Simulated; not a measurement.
# How long does CCSD(T) take for CH8BClSi2?

CH8BClSi2 (SMILES CB[SiH]([SiH3])Cl) has 13 atoms, and is taken here as neutral and with spin multiplicity 1. A run at the CCSD(T)/def2-TZVPP level (300 basis functions) took 4.5 min, on 4 threads of an Arm Neoverse V1. Every run below took under five minutes.

Neighbour distances include: Si–Cl 2.08 Å, Si–Si 2.35 Å, B–Si 2.01 Å, B–C 1.55 Å. Single points, computed with an electronic-structure code. Hardware for each run: 4 threads of an Arm Neoverse V1.

| Method | Basis | Energy (hartree) | Correlation energy (hartree) | HOMO–LUMO gap (eV) | Dipole (D) | Wall time | Notes |
| --- | --- | --- | --- | --- | --- | --- | --- |
| PBE-D4 | def2-TZVPP (300 functions) | −1106.44663 | – | 3.37 | 1.59 | 3.5 s | also forces |
| r²SCAN-D4 | def2-TZVPP (300 functions) | −1106.91054 | – | 3.90 | 1.65 | 6.5 s | also forces |
| B3LYP-D4 | def2-TZVPP (300 functions) | −1107.12522 | – | 5.07 | 1.66 | 7.5 s | also forces |
| PBE0-D4 | def2-TZVPP (300 functions) | −1106.56122 | – | 5.43 | – | 4.8 s |  |
| ωB97X-V | def2-TZVPP (300 functions) | −1106.86290 | – | 9.83 | – | 12 s |  |
| B2PLYP | def2-TZVPP (300 functions) | −1106.59075 | – | – | – | 8.0 s | 17 frozen orbitals |
| MP2 | def2-QZVPP (564 functions) | −1105.46744 | −0.76833 | – | – | 33 s | 17 frozen orbitals |
| CCSD(T) | def2-TZVPP (300 functions) | −1105.48858 | −0.82300 | – | – | 4.5 min | 17 frozen orbitals |

At the same numerical settings on the same kind of machine, r²SCAN-D4/def2-TZVPP took about 1.9 times as long as PBE-D4/def2-TZVPP, and B3LYP-D4/def2-TZVPP about 2.1 times. No ratio to PBE-D4/def2-TZVPP is drawn for the other higher levels, since the runs differ in settings.

The CCSD(T)/def2-TZVPP run was launched with `dft run in.yaml --threads 4 --pin off --events-out ev --progress --plain --max-ram 10444MiB`.

Each time is the wall time of a single run on a host shared with other jobs, which makes it rough. The program was a development build of December 2026, and later builds may differ in speed. Unless noted, its times include a search for a lower state from other starts. The results hold for the settings shown, and need not be converged.
